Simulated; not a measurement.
# Sn31O64 at 3 levels of theory: results, times and hardware

The system is a supercell of composition Sn31O64 with a charge of −4 per cell. A run at the HSE06 level (95 atoms, 1×1×1 k mesh) finished in 36 s, on one NVIDIA H100 GPU and 4 threads of an AMD EPYC 7R13 (Zen 3), building on an earlier run. Every run below took under a minute.

Cell: 95 atoms, edges of 11.626, 11.626 and 13.654 Å, angles of 54°, 54° and 71.9°, 12.71 Å³ per atom. Single points with forces, run with an electronic-structure code. Settings: a 1×1×1 k mesh; no spin polarisation. Hardware for each run: one NVIDIA H100 GPU and 4 threads of an AMD EPYC 7R13 (Zen 3).
- PBE (plane waves to 420 eV with PAW (an earlier set); started from an earlier run): 4.4 s; gap 0.40 eV, largest force 0.023 eV/Å
- r²SCAN (plane waves to 500 eV with PAW (an earlier set)): 12 s; gap 0.92 eV, largest force 0.553 eV/Å
- HSE06 (plane waves to 420 eV with PAW (an earlier set); started from an earlier run; also populations and analysis of states): 36 s; gap 1.91 eV, largest force 0.859 eV/Å

No ratio to PBE is drawn for r²SCAN or HSE06, since the runs differ in settings. The gap is 1.51 eV wider with HSE06 than with PBE.

Each time is the wall time of a single run on a host shared with other jobs, which makes it rough. Other jobs may have used the GPU too. The times of the program are those of a development build of December 2026. Gaps lie between the cell's highest filled and lowest empty level on the k mesh. Results belong to these settings; their convergence is not shown here.
